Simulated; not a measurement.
# AlNH2O: results and run times by method

AlNH2O (SMILES [NH2][Al+][O-]) has 5 atoms, and is taken here as neutral and with spin multiplicity 3, which need not be its ground state. A run at the PBE0/def2-TZVPD level (138 basis functions) needed 4.5 s, on 2 threads of an Intel Xeon 6975P-C (Granite Rapids). Every run below took under ten seconds.

Neighbour distances: Al–O 1.60 Å, Al–N 1.75 Å, N–H 1.01 Å. Single point, computed with an electronic-structure code. Settings: def2-TZVPD (138 functions); unrestricted. PBE0 took 4.5 s on 2 threads of an Intel Xeon 6975P-C (Granite Rapids). Result: energy −373.32081 hartree.

Another geometry was used too. Neighbour distances: Al–O 1.57 Å, Al–N 1.78 Å, N–H 1.01 to 1.02 Å. Single point, run with an electronic-structure code. Settings: def2-SVP (56 functions); unrestricted; no search from other starts. r²SCAN-D4 took 0.72 s on 2 threads of an Intel Xeon 6975P-C (Granite Rapids). Result: energy −373.22743 hartree.

The PBE0/def2-TZVPD run was launched with `dft run input.yaml --threads 2 --pin off --max-ram 4350MiB --events-out events.jsonl --progress --plain --runs-dir runs`.

Each time is the wall time of a single run on a shared host, where other jobs can slow it. The times of the program are those of a development build of December 2026. Unless noted, its times include a search for a lower state from other starts. Results belong to these settings; their convergence is not shown here.
